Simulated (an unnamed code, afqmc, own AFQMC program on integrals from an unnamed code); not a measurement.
# The cost of calculations on SiHBr

SiHBr has 3 atoms, and is taken here as neutral and with spin multiplicity 3, which need not be its ground state. A run at the CCSDTQ/cc-pVDZ level (50 basis functions) finished in 89 s in the unnamed code, on one NVIDIA H100 GPU and 2 threads of an AMD EPYC 7R13 (Zen 3).

Neighbour distances: Br–H 1.53 Å. No bond of normal length joins HBr and Si, which come within 2.09 Å. The geometry need not be a minimum. Single points, computed with the unnamed code.

| Method | Basis | Energy (hartree) | Correlation energy (hartree) | Dipole (D) | Wall time | Hardware | Notes |
| --- | --- | --- | --- | --- | --- | --- | --- |
| PBE | cc-pVDZ (50 functions) | −2863.56392 | – | – | 4.6 s | 1 thread, AMD EPYC 7R13 (Zen 3) | unrestricted |
| B97M-V | cc-pVDZ (50 functions) | −2863.55514 | – | – | 12 s | 1 thread, AMD EPYC 7R13 (Zen 3) | unrestricted |
| r²SCAN | cc-pVDZ (50 functions) | −2864.05458 | – | 2.80 | 8.5 s | 1 thread, AMD EPYC 7R13 (Zen 3) | unrestricted; also forces |
| HF | cc-pVDZ (50 functions) | −2861.80660 | – | – | 3.0 s | 1 thread, AMD EPYC 7R13 (Zen 3) | unrestricted |
| B3LYP | cc-pVDZ (50 functions) | −2864.14929 | – | – | 6.0 s | 1 thread, AMD EPYC 7R13 (Zen 3) | unrestricted |
| PBE0 | cc-pVDZ (50 functions) | −2863.67952 | – | 2.79 | 3.0 s | 1 thread, AMD EPYC 7R13 (Zen 3) | unrestricted; also forces |
| ωB97M-V | cc-pVDZ (50 functions) | −2863.92896 | – | 2.76 | 9.0 s | 1 thread, AMD EPYC 7R13 (Zen 3) | unrestricted; also forces |
| B2PLYP | cc-pVDZ (50 functions) | −2863.53957 | – | – | 2.1 s | 1 thread, AMD EPYC 7R13 (Zen 3) | 19 frozen orbitals; unrestricted |
| RPA@PBE | cc-pVDZ (50 functions) | −2862.12111 | −0.33381 | – | 7.5 s | 1 thread, AMD EPYC 7R13 (Zen 3) | 19 frozen orbitals; unrestricted |
| SC-NEVPT2(4,4) | cc-pVDZ (50 functions) | −2861.98654 | – | – | 6.0 s | 1 thread, AMD EPYC 7R13 (Zen 3) | frozen core; restricted open-shell |
| CCSD(T) | cc-pVDZ (50 functions) | −2862.02155 | −0.21494 | – | 6.5 s | 1 thread, AMD EPYC 7R13 (Zen 3) | 19 frozen orbitals; unrestricted; also forces |
| CCSD(T) | cc-pVTZ (91 functions) | −2862.17719 | −0.28551 | – | 44 s | 1 thread, AMD EPYC 7R13 (Zen 3) | 19 frozen orbitals; unrestricted; also forces |
| CCSDT(Q) | cc-pVDZ (50 functions) | −2862.02264 | −0.21604 | – | 16 s | 1 thread, AMD EPYC 7R13 (Zen 3) | 19 frozen orbitals; unrestricted |
| CCSDTQ | cc-pVDZ (50 functions) | −2862.02266 | −0.22072 | – | 89 s | 1 × NVIDIA H100 + 2 threads, AMD EPYC 7R13 (Zen 3) | 19 frozen orbitals; restricted open-shell |

No ratio to PBE/cc-pVDZ is drawn for the higher levels, because of different hardware or settings or searches for a lower state. CCSDT(Q)/cc-pVDZ lies 1.09 millihartree below CCSD(T)/cc-pVDZ.

Another geometry was used too. Neighbour distances: Br–H 1.74 Å. No bond of normal length joins HBr and Si, which come within 1.87 Å. The geometry need not be a minimum. Single point, run with afqmc (an in-house AFQMC program). Settings: cc-pVTZ (91 functions); unrestricted; 12 correlated electrons; integrals made beforehand; AFQMC/HF (phaseless, with the HF trial state; statistical error 0.93 millihartree) on one NVIDIA H100 GPU and 2 threads of an AMD EPYC 7R13 (Zen 3). Result: energy −2862.16432 hartree.

The CCSDTQ/cc-pVDZ run was launched with `dft run in.yaml --threads 2 --pin off --events-out ev --progress --plain --max-ram 16896MiB --backend cuda --devices 0, --max-vram 18GiB`.

Times are wall-clock times, each measured once on a host shared with other jobs, which makes it rough. Other jobs may have used the GPU too. The times of the unnamed code are those of a development build of December 2026. Unless noted, its times include a search for a lower state from other starts. The results hold for the settings shown, and need not be converged.
